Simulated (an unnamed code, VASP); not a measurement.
# YBiCl6: results and run times by method

The system is a crystal of composition YBiCl6. A relaxation of cell and atoms at the r²SCAN+rVV10 level (8 atoms, 4×4×4 k mesh) finished in 42 s in the unnamed code, on 4 threads of an Arm Neoverse V2.

Starting cell: 8 atoms, space group R-3, edges of 7.147 Å, angles of 54.6°, 28.25 Å³ per atom. Relaxation of cell and atoms, run with the unnamed code. Settings: plane waves to 500 eV with PAW; a 4×4×4 k mesh; no spin polarisation. r²SCAN+rVV10 took 42 s on 4 threads of an Arm Neoverse V2. Result: relaxed volume 27.90 Å³/atom, gap 3.94 eV.

The cell is the same as at the start above. Single point with forces and stress, run with VASP 6.6.1. Settings: plane waves to 500 eV with PAW (Bi_d, Cl, Y_sv); a 4×4×4 k mesh; no spin polarisation; PBEsol, with 1 MPI rank on an AMD EPYC (Zen 5). Result: gap 3.46 eV, pressure −0.1 GPa, largest force 0.006 eV/Å.

The r²SCAN+rVV10 run was launched with `dft run input.yaml --threads 4 --pin off --max-ram 4608MiB --backend cpu --events-out ev --progress --plain --runs-dir out`.

Times are wall-clock times, each measured once on a host shared with other jobs, which makes it rough. The unnamed code was a development build of December 2026, and later builds may differ in speed. Gaps are read on the k mesh, which can miss the band edges. Results belong to these settings; their convergence is not shown here.
